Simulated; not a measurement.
# C5H11 at 2 levels of theory: results, times and hardware

C5H11 (SMILES CC[C+](C)C) has 16 atoms, and is taken here with a charge of +1 and with spin multiplicity 3, which need not be its ground state. A run at the PBE0/def2-SVPD level (188 basis functions) needed 29 s, on 2 threads of an Arm Neoverse V1. Every run below took under a minute.

Neighbour distances: C–C 1.46 to 1.51 Å, C–H 1.10 to 1.12 Å. Single point, computed with an electronic-structure code. Settings: def2-SVPD (188 functions); unrestricted. PBE0 took 29 s on 2 threads of an Arm Neoverse V1. Result: energy −196.30961 hartree.

Another geometry was used too. Neighbour distances: C–C 1.45 to 1.56 Å, C–H 1.09 to 1.10 Å. Single point, run with an electronic-structure code. Settings: def2-SVP (125 functions); unrestricted; no search from other starts. r²SCAN-D4 took 6.0 s on 2 threads of an Arm Neoverse V1. Result: energy −196.42665 hartree.

The PBE0/def2-SVPD run was launched with `dft run input.yaml --threads 2 --pin off --max-ram 4350MiB --events-out events.jsonl --progress --plain --runs-dir runs`.

Times are wall-clock times, each measured once on a shared host, where other jobs can slow it. The program was a development build of December 2026, and later builds may differ in speed. Unless noted, its times include a search for a lower state from other starts. Results belong to these settings; their convergence is not shown here.
